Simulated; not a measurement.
How long does CCSD(T) take for CH5AlN?

CH5AlN has 8 atoms, and is taken here as neutral and with spin multiplicity 2. A run at the CCSD(T)/def2-TZVPP level (174 basis functions) took 38 s, on 2 threads of an Intel Xeon 6975P-C (Granite Rapids). Every run below took under a minute.

Neighbour distances include: Al–N 1.97 Å, Al–C 1.97 Å, C–N 1.28 Å, Al–H 1.60 Å. No bond of normal length joins CH3AlN and H2, which come within 2.87 Å. Single points, run with an electronic-structure code. Settings: def2-TZVPP (174 functions); unrestricted. Hardware for each run: 2 threads of an Intel Xeon 6975P-C (Granite Rapids).

Method     Energy (hartree)  Correlation energy (hartree)  Wall time  Notes
PBE-D4     −337.97495        –                             1.6 s
r²SCAN-D4  −338.15051        –                             2.8 s
B3LYP-D4   −338.27052        –                             2.2 s
PBE0-D4    −338.00362        –                             2.1 s
ωB97M-V    −338.16188        –                             6.0 s
CCSD(T)    −337.59982        −0.50207                      38 s       7 frozen orbitals

No ratio to PBE-D4 is drawn for the higher levels, because of different settings or searches for a lower state.

The CCSD(T) run was launched with:
    dft run in.yaml --threads 2 --pin off --events-out ev --progress --plain --max-ram 4352MiB

Each time is the wall time of a single run on a host shared with other jobs, which makes it rough. The program was a development build of December 2026, and later builds may differ in speed. Unless noted, its times include a search for a lower state from other starts. The results hold for the settings shown, and need not be converged.
